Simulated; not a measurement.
# AlNH3F at 7 levels of theory: results, times and hardware

AlNH3F has 6 atoms, and is taken here as neutral and with spin multiplicity 1. A run at the CCSD(T)/def2-TZVPP level (146 basis functions) took 60 s, on 4 threads of an Arm Neoverse N1. Every run below took under five minutes.

Neighbour distances at the start: Al–F 1.69 Å, Al–N 1.92 Å, Al–H 1.56 Å, N–H 1.06 Å. Geometry optimisations, computed with an electronic-structure code.

| Method | Basis | Energy (hartree) | Dipole (D) | Wall time | Hardware |
| --- | --- | --- | --- | --- | --- |
| PBE | def2-SVP (61 functions) | −398.42664 | 2.38 | 12 s | 1 thread, Arm Neoverse V1 |
| revPBE | def2-SVP (61 functions) | −398.62417 | 2.35 | 13 s | 1 thread, Arm Neoverse V1 |
| r²SCAN-D4 | def2-SVP (61 functions) | −398.63379 | 2.36 | 22 s | 1 thread, Arm Neoverse V2 |
| B3LYP | def2-SVP (61 functions) | −398.75739 | 2.37 | 16 s | 1 thread, Arm Neoverse V1 |
| PBE0-D4 | STO-3G (22 functions) | −393.53021 | 0.92 | 6.2 s | 1 thread, Arm Neoverse V2 |

No ratio to PBE/def2-SVP is drawn for r²SCAN-D4/def2-SVP, B3LYP/def2-SVP or PBE0-D4/STO-3G, because of different hardware or settings or possibly different numbers of steps.

Another geometry was used too. Neighbour distances: Al–F 1.75 Å, Al–N 1.84 Å, Al–H 1.54 Å, N–H 1.05 to 1.23 Å. The geometry need not be a minimum. Single points with forces, computed with an electronic-structure code. Settings: def2-TZVPP (146 functions). Each one ran with 4 threads of an Arm Neoverse N1.

| Method | Energy (hartree) | Correlation energy (hartree) | Dipole (D) | Wall time | Notes |
| --- | --- | --- | --- | --- | --- |
| PBE-D4 | −398.68535 | – | 2.73 | 1.2 s |  |
| CCSD(T) | −398.29356 | −0.59243 | – | 60 s | 7 frozen orbitals |

At the same numerical settings on the same kind of machine, CCSD(T) took about 50 times as long as PBE-D4.

The CCSD(T)/def2-TZVPP run was launched with `dft run in.yaml --threads 4 --pin off --events-out ev --progress --plain --max-ram 5222MiB`.

Times are wall-clock times, each measured once on a shared host, where other jobs can slow it. The program was a development build of December 2026, and later builds may differ in speed. Unless noted, its times include a search for a lower state from other starts. Results belong to these settings; their convergence is not shown here.
